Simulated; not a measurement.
# The cost of calculations on CH2NS

CH2NS has 5 atoms, and is taken here with a charge of −1 and with spin multiplicity 1. A run at the CCSD(T)/def2-TZVPPD level (159 basis functions) finished in 17 s, on 2 threads of an Arm Neoverse V2. Every run below took under a minute.

Neighbour distances: C–S 1.72 Å, C–N 1.29 Å, N–H 1.02 Å, C–H 1.10 Å. Single points, computed with an electronic-structure code. Settings: def2-TZVPPD (159 functions). Hardware for each run: 2 threads of an Arm Neoverse V2.
- PBE-D4: 1.1 s; energy −492.06451 hartree
- r²SCAN-D4: 2.7 s; energy −492.26143 hartree
- B3LYP-D4: 1.6 s; energy −492.36950 hartree
- PBE0-D4: 1.6 s; energy −492.09318 hartree, HOMO–LUMO gap 4.86 eV
- ωB97M-V: 5.0 s; energy −492.28418 hartree
- CCSD(T) (7 frozen orbitals): 17 s; energy −491.67732 hartree, correlation energy −0.60384 hartree

With matching settings and hardware, r²SCAN-D4 took about 2.4 times as long as PBE-D4, ωB97M-V about 4.3 times and CCSD(T) about 14 times.

The CCSD(T) run was launched with `dft run in.yaml --threads 2 --pin off --events-out ev --progress --plain --max-ram 4352MiB`.

Times are wall-clock times, each measured once on a host shared with other jobs, which makes it rough. The program was a development build of December 2026, and later builds may differ in speed. Unless noted, its times include a search for a lower state from other starts. Results belong to these settings; their convergence is not shown here.
